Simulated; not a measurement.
# Li4Se2: results and run times by method

Li4Se2 has 6 atoms, and is taken here with a charge of +1 and with spin multiplicity 2. A run at the CCSD(T)/def2-SVP level (100 basis functions) finished in 26 s, on 4 threads of an Arm Neoverse V1, building on an earlier run. Every run below took under a minute.

Neighbour distances: Li–Se 2.31 to 2.42 Å, Li–Li 2.95 Å. Single points, run with an electronic-structure code. Settings: unrestricted; no search from other starts; started from an earlier run. Each one ran with 4 threads of an Arm Neoverse V1.
- PBE-D4 (def2-TZVP, 152 functions; also forces): 3.8 s; energy −4832.38809 hartree
- B97M-V (def2-TZVP, 152 functions): 14 s; energy −4832.42250 hartree
- r²SCAN-D4 (def2-TZVP, 152 functions): 7.5 s; energy −4833.16338 hartree
- PBE0-D4 (def2-TZVP, 152 functions): 7.0 s; energy −4832.55455 hartree
- r²SCANh-D4 (def2-TZVP, 152 functions): 8.0 s; energy −4833.15451 hartree
- CCSD(T) (def2-SVP, 100 functions; 18 frozen orbitals): 26 s; energy −4829.43185 hartree, correlation energy −0.49552 hartree

No ratio to PBE-D4/def2-TZVP is drawn for the higher levels, since the runs differ in settings. The T1 diagnostic reaches 0.047, so coupled cluster is less dependable here than usual.

The CCSD(T)/def2-SVP run was launched with `dft run in.yaml --threads 4 --pin off --events-out ev --progress --plain --max-ram 3916MiB`.

Each time is the wall time of a single run on a host shared with other jobs, which makes it rough. The times of the program are those of a development build of December 2026. Results belong to these settings; their convergence is not shown here.
